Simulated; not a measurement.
# The cost of calculations on AlSi96C96

The system is a supercell of composition AlSi96C96 with a charge of +2 per cell. A run at the HSE06 level (193 atoms, 1×1×1 shifted k mesh) took 4.2 min, on one NVIDIA GB300 GPU and 8 threads of an Arm Neoverse V2.

Cell: 193 atoms, edges of 12.312, 15.994 and 10.076 Å, angles of 90°, 10.28 Å³ per atom. Single point with forces, populations and analysis of states, run with an electronic-structure code. Settings: plane waves to 420 eV with PAW; a 1×1×1 shifted k mesh; spin-polarised; symmetry off. HSE06 took 4.2 min on one NVIDIA GB300 GPU and 8 threads of an Arm Neoverse V2. Result: largest force 0.225 eV/Å.

At one k point in this cell, the results of HSE06 may be off.

Starting cell: 193 atoms, edges of 12.312, 15.994 and 10.076 Å, angles of 90°, 10.28 Å³ per atom. Its atoms' positions may differ from those above. Relaxation of the atoms, run with an electronic-structure code. Further output: populations. Settings: plane waves to 420 eV with PAW; a 1×1×1 shifted k mesh; spin-polarised; symmetry off. PBEsol took 26 s on one NVIDIA GB300 GPU and 8 threads of an Arm Neoverse V2. Result: gap 0.22 eV, net moment 1.00 μB.

The HSE06 run was launched with `dft run in.yaml --threads 8 --pin off --max-ram 118750MiB --runs-dir r --events-out ev --progress --plain --backend cuda --devices 0,`.

Each time is the wall time of a single run on a host shared with other jobs, which makes it rough. Other jobs may have used the GPU too. The program was a development build of December 2026, and later builds may differ in speed. With spin, its times can include a search for a lower state. Gaps lie between the cell's highest filled and lowest empty level on the k mesh. The results hold for the settings shown, and need not be converged.
